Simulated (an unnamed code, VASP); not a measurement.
# Al4Si8As4: results and run times by method

The system is an interface cell of composition Al4Si8As4. A run at the HSE06 level (16 atoms, 6×4×2 k mesh) finished in 38 s in the unnamed code, on one NVIDIA H100 GPU and 2 threads of an AMD EPYC 7R13 (Zen 3).

Cell: 16 atoms, edges of 3.868, 5.470 and 16.004 Å, angles of 90°. Single points, computed with the unnamed code. Settings: no spin polarisation. Each one ran with one NVIDIA H100 GPU and 2 threads of an AMD EPYC 7R13 (Zen 3).

| Method | Basis | k mesh | Gap (eV) | Largest force (eV/Å) | Wall time | Notes |
| --- | --- | --- | --- | --- | --- | --- |
| r²SCAN | PAW (an earlier set), 500 eV | 8×6×2 | 0.95 | 0.111 | 7.1 s | also forces |
| HSE06 | PAW (an earlier set), 420 eV | 6×4×2 | 1.29 | – | 38 s |  |

No ratio is drawn from the two times, since the runs differ in settings.

The cell is the same as above. Single points with forces and stress, computed with VASP 6.6.1. Settings: an 8×6×2 k mesh; no spin polarisation.

| Method | Basis | Gap (eV) | Largest force (eV/Å) | Hardware | Notes |
| --- | --- | --- | --- | --- | --- |
| PBE | PAW (Al, As, Si), 400 eV | 0.70 | 0.026 | 1 MPI rank, AMD EPYC (Zen 5) | also fields on a grid |
| r²SCAN | PAW (Al, As, Si), 440 eV | 0.95 | 0.100 | 1 MPI rank, Intel Xeon (Emerald Rapids) |  |

Each step of the r²SCAN (VASP) run was launched with `mpirun -np 1 vasp_std > vasp.out`.

Times are wall-clock times, each measured once on a shared host, where other jobs can slow it. Other jobs may have used the GPU too. The times of the unnamed code are those of a development build of December 2026. Gaps lie between the cell's highest filled and lowest empty level on the k mesh. The results hold for the settings shown, and need not be converged.
